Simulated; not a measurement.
# Timings for MgCl2: PBE, G₀W₀@PBE and more

The system is a crystal of composition MgCl2. A run at the G₀W₀@PBE level (3 atoms, 4×4×4 k mesh) finished in 2.6 min, on 2 threads of an Arm Neoverse V1. Every run below took under ten minutes.

Cell: 3 atoms, space group P-4m2, edges of 3.855, 3.855 and 5.244 Å, angles of 90°, 25.98 Å³ per atom. Single points, computed with an electronic-structure code. Settings: no spin polarisation.

| Method | Basis | k mesh | Gap (eV) | Pressure (GPa) | Largest force (eV/Å) | Wall time | Hardware | Notes |
| --- | --- | --- | --- | --- | --- | --- | --- | --- |
| PBE | PAW, 420 eV | 4×4×4 | 5.03 | 1.7 | 0.042 | 1.2 s | 4 threads, Arm Neoverse N1 | also forces and stress |
| r²SCAN | PAW, 500 eV | 6×6×6 | 5.74 | 0.6 | 0.022 | 7.0 s | 2 threads, Arm Neoverse V1 | also forces, stress and bands on a path |
| HSE06 | PAW, 420 eV | 4×4×4 | 6.43 | 0.9 | 0.080 | 33 s | 2 threads, Arm Neoverse V1 | also forces, stress and bands on a path |
| PBE0 | PAW, 420 eV | 4×4×4 | 7.17 | 0.9 | 0.080 | 33 s | 2 threads, Arm Neoverse V1 | also forces, stress and bands on a path |
| G₀W₀@PBE | PAW, 420 eV | 4×4×4 | 7.74 | – | – | 2.6 min | 2 threads, Arm Neoverse V1 | 232 empty bands; screening to 120 eV; contour deformation |

No ratio to PBE is drawn for the higher levels, since the runs differ in hardware and settings. From PBE to HSE06 the gap goes from 5.03 to 6.43 eV. The 7.74 eV of G₀W₀@PBE is a quasiparticle gap; its starting point has 5.03 eV.

Another cell: 3 atoms, space group P-4m2, edges of 3.812, 3.812 and 5.374 Å, angles of 90°, 26.03 Å³ per atom. Single point with fields on a grid, run with an electronic-structure code. Settings: plane waves to 1143 eV with norm-conserving potentials; a 4×4×2 k mesh; no spin polarisation. RPA@PBE (response to 223 eV, extrapolated) took 5.4 min on one NVIDIA H100 GPU and 2 threads of an AMD EPYC 7R13 (Zen 3). Result: correlation energy −10.550 eV/atom.

Starting cell: 3 atoms, space group P-4m2, edges of 3.860, 3.860 and 5.290 Å, angles of 90°, 26.28 Å³ per atom. Relaxations of cell and atoms, run with an electronic-structure code. Settings: a 6×6×4 k mesh; no spin polarisation. Each run used 2 threads of an Arm Neoverse V1.

| Method | Basis | Relaxed volume (Å³/atom) | Gap (eV) | Wall time |
| --- | --- | --- | --- | --- |
| PBE-D4 | PAW, 420 eV | 26.63 | 4.98 | 6.3 s |
| r²SCAN+rVV10 | PAW, 500 eV | 25.98 | 5.66 | 23 s |

No cost ratio is given, since the runs differ in settings.

The G₀W₀@PBE run was launched with `dft run input.yaml --threads 2 --pin off --max-ram 2211MiB --backend cpu --events-out ev --progress --plain --runs-dir out`.

Times are wall-clock times, each measured once on a shared host, where other jobs can slow it. Other jobs may have used the GPU too. The program was a development build of December 2026, and later builds may differ in speed. Gaps are read on the k mesh, which can miss the band edges. Results belong to these settings; their convergence is not shown here.
